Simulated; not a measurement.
# What SVWN5 and CCSD(T) cost for GeH4O3

GeH4O3 has 8 atoms, and is taken here with a charge of +1 and with spin multiplicity 2. A run at the CCSD(T)/cc-pVDZ level (89 basis functions) finished in 5.2 min, on 1 thread of an Arm Neoverse V1. Every run below took under ten minutes.

Neighbour distances: Ge–O 1.76 to 1.77 Å, Ge–H 1.53 Å, O–H 0.96 Å. Single points, run with an electronic-structure code. Settings: unrestricted. Hardware for each run: 1 thread of an Arm Neoverse V1.

| Method | Basis | Energy (hartree) | Correlation energy (hartree) | Wall time | Notes |
| --- | --- | --- | --- | --- | --- |
| SVWN5 | cc-pVDZ (89 functions) | −2299.96337 | – | 19 s |  |
| HF | cc-pVDZ (89 functions) | −2301.95359 | – | 30 s |  |
| B3LYP | 6-31G* (88 functions) | −2304.49123 | – | 76 s |  |
| MP2 | cc-pVDZ (89 functions) | −2302.58867 | −0.63508 | 28 s | 12 frozen orbitals |
| CCSD(T) | cc-pVDZ (89 functions) | −2302.64182 | −0.68823 | 5.2 min | 12 frozen orbitals |

No ratio to SVWN5/cc-pVDZ is drawn for B3LYP/6-31G*, MP2/cc-pVDZ or CCSD(T)/cc-pVDZ, because of different settings or searches for a lower state. MP2/cc-pVDZ gives 92 % of the correlation energy of CCSD(T)/cc-pVDZ. The T1 diagnostic reaches 0.045, so coupled cluster is less dependable here than usual.

The CCSD(T)/cc-pVDZ run was launched with `dft run in.yaml --threads 1 --pin off --max-ram 2610MiB --events-out events.jsonl --progress --plain --runs-dir runs`.

Each time is the wall time of a single run on a shared host, where other jobs can slow it. The program was a development build of December 2026, and later builds may differ in speed. Unless noted, its times include a search for a lower state from other starts. Results belong to these settings; their convergence is not shown here.
